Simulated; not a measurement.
# Timings for C3H6AlNO: r²SCAN, CCSD(T) and more

C3H6AlNO has 12 atoms, and is taken here as neutral and with spin multiplicity 1. A run at the CCSD(T)/def2-SVP level (118 basis functions) finished in 9.0 s, on 2 threads of an Intel Xeon 6975P-C (Granite Rapids). Every run below took under ten seconds.

Neighbour distances include: Al–O 1.98 Å, Al–C 1.95 to 2.04 Å, C–O 1.52 Å, C–N 1.18 Å. Single points, run with an electronic-structure code. Each one ran with 2 threads of an Intel Xeon 6975P-C (Granite Rapids).

| Method | Basis | Energy (hartree) | Correlation energy (hartree) | Wall time | Notes |
| --- | --- | --- | --- | --- | --- |
| MP2 | def2-TZVPP (281 functions) | −489.42227 | −1.01185 | 9.6 s | 10 frozen orbitals |
| CCSD(T) | def2-SVP (118 functions) | −488.92978 | −0.89268 | 9.0 s | 10 frozen orbitals |

No cost ratio is given, since the runs differ in settings.

Another geometry was used too. Neighbour distances include: Al–O 1.82 Å, Al–C 1.99 to 2.03 Å, C–O 1.52 Å, C–N 1.15 Å. Single point, computed with an electronic-structure code. Settings: def2-SVP (118 functions); no search from other starts. r²SCAN-D4 took 1.5 s on 2 threads of an Intel Xeon 6975P-C (Granite Rapids). Result: energy −489.87065 hartree, HOMO–LUMO gap 6.23 eV.

The CCSD(T)/def2-SVP run was launched with `dft run input.yaml --threads 2 --pin off --max-ram 5220MiB --events-out events.jsonl --progress --plain --runs-dir runs`.

Times are wall-clock times, each measured once on a host shared with other jobs, which makes it rough. The times of the program are those of a development build of December 2026. Unless noted, its times include a search for a lower state from other starts. The results hold for the settings shown, and need not be converged.
